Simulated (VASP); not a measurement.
ThNd at 2 levels of theory: results, times and hardware

The system is a periodic cell of composition ThNd. A run at the r²SCAN level (2 atoms, 12×12×12 k mesh) took 2.5 h in VASP, with 1 MPI rank on an Intel Xeon.

Cell: 2 atoms, edges of 6.101, 6.168 and 6.135 Å, angles of 33.5°, 33.7° and 33.6°, 31.51 Å³ per atom. Single point with forces, stress and populations, computed with VASP 6.6.1. Settings: plane waves to 600 eV with PAW (Nd, Th); a 10×10×10 k mesh; spin-polarised. PBEsol took 1.9 h with 1 MPI rank on an Intel Xeon (Emerald Rapids). Result: no gap, pressure −2.3 GPa, net moment 4.01 μB.

Another cell: 2 atoms, space group R-3m, edges of 6.235 Å, angles of 33.2°, 32.36 Å³ per atom. Single point with forces and stress, computed with VASP 6.6.1. Settings: plane waves to 800 eV with PAW (Nd, Th); a 12×12×12 k mesh; no spin polarisation. r²SCAN took 2.5 h with 1 MPI rank on an Intel Xeon. Result: no gap, pressure −2.7 GPa.

The time of r²SCAN includes a first step with PBE, which took 44 min.

Each step of the r²SCAN run was launched with:
    mpirun -np 1 vasp_std > vasp.out

Times are wall-clock times, each measured once on a shared host, where other jobs can slow it. Some runs may not have reached the lowest state. Results belong to these settings; their convergence is not shown here.
